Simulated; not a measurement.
# How long does r²SCAN take for MgCd3S4?

The system is a crystal of composition MgCd3S4. A run at the r²SCAN level (8 atoms, 6×6×6 k mesh) took 26 s, on 2 threads of an Arm Neoverse V2.

Cell: 8 atoms, space group I-42m, edges of 7.128 Å, angles of 131.8°, 131.8° and 70.6°, 24.66 Å³ per atom. Single points with forces and stress, run with an electronic-structure code. Settings: a 6×6×6 k mesh; no spin polarisation. Each run used 2 threads of an Arm Neoverse V2.
- PBE (plane waves to 420 eV with PAW; also bands on a path): 15 s; gap 1.64 eV, pressure 1.3 GPa, largest force 0.012 eV/Å
- r²SCAN (plane waves to 500 eV with PAW): 26 s; gap 2.12 eV, pressure 0.0 GPa, largest force 0.003 eV/Å

No ratio is drawn from the two times, since the runs differ in settings.

The r²SCAN run was launched with `dft run input.yaml --threads 2 --pin off --max-ram 3686MiB --backend cpu --events-out ev --progress --plain --runs-dir out`.

Times are wall-clock times, each measured once on a host shared with other jobs, which makes it rough. The times of the program are those of a development build of December 2026. Gaps are read on the k mesh, which can miss the band edges. The results hold for the settings shown, and need not be converged.
